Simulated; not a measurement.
# Ag3Cu13I16: results and run times by method

The system is a periodic cell of composition Ag3Cu13I16. A run at the r²SCAN level (64 atoms, 1×1×1 shifted k mesh) needed 7.3 s, on one NVIDIA GB200 GPU and 8 threads of an Arm Neoverse V2. Every run below took under ten seconds.

Cell: 64 atoms, edges of 12.065 Å, angles of 90°, 27.44 Å³ per atom. Single point with forces, populations and analysis of states, computed with an electronic-structure code. Settings: plane waves to 500 eV with PAW; a 1×1×1 shifted k mesh; no spin polarisation; symmetry off. r²SCAN took 7.3 s on one NVIDIA GB200 GPU and 8 threads of an Arm Neoverse V2. Result: gap 2.45 eV, largest force 0.088 eV/Å.

Starting cell: 64 atoms, space group P1, edges of 12.075 Å, angles of 90°, 27.51 Å³ per atom. Relaxation of the atoms and part of the cell, computed with an electronic-structure code. Further output: populations. Settings: plane waves to 420 eV with PAW; a 1×1×1 shifted k mesh; no spin polarisation; symmetry off. PBEsol took 8.8 s on one NVIDIA GB200 GPU and 8 threads of an Arm Neoverse V2. Result: relaxed volume 27.44 Å³/atom, gap 1.92 eV.

The r²SCAN run was launched with `dft run in.yaml --threads 8 --pin off --max-ram 118750MiB --runs-dir r --events-out ev --progress --plain --backend cuda --devices 0, --max-vram 170GiB`.

Times are wall-clock times, each measured once on a shared host, where other jobs can slow it. Other jobs may have used the GPU too. The times of the program are those of a development build of December 2026. Gaps are read on the k mesh, which can miss the band edges. The results hold for the settings shown, and need not be converged.
